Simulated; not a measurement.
# The cost of calculations on CH5F2Si2

CH5F2Si2 has 10 atoms, and is taken here with a charge of +1 and with spin multiplicity 1. A run at the CCSD(T)/def2-SVP level (103 basis functions) needed 9.6 s, on 2 threads of an Intel Xeon Platinum 8375C (Ice Lake). Every run below took under a minute.

Neighbour distances include: Si–Si 2.70 Å, Si–F 1.59 to 1.84 Å, Si–C 1.85 to 1.87 Å, Si–H 1.47 Å. Single points, run with an electronic-structure code. Hardware for each run: 2 threads of an Intel Xeon Platinum 8375C (Ice Lake).

| Method | Basis | Energy (hartree) | Correlation energy (hartree) | HOMO–LUMO gap (eV) | Wall time | Notes |
| --- | --- | --- | --- | --- | --- | --- |
| PBE0 | def2-TZVPD (248 functions) | −819.27134 | – | 8.02 | 9.9 s | also forces |
| MP2 | def2-TZVPP (247 functions) | −818.41714 | −0.89070 | – | 9.0 s | 13 frozen orbitals |
| CCSD(T) | def2-SVP (103 functions) | −817.75641 | −0.74624 | – | 9.6 s | 13 frozen orbitals |

No ratio to PBE0/def2-TZVPD is drawn for MP2/def2-TZVPP or CCSD(T)/def2-SVP, since the runs differ in settings.

The CCSD(T)/def2-SVP run was launched with `dft run input.yaml --threads 2 --pin off --max-ram 4350MiB --events-out events.jsonl --progress --plain --runs-dir runs`.

Times are wall-clock times, each measured once on a shared host, where other jobs can slow it. The times of the program are those of a development build of December 2026. Unless noted, its times include a search for a lower state from other starts. Results belong to these settings; their convergence is not shown here.
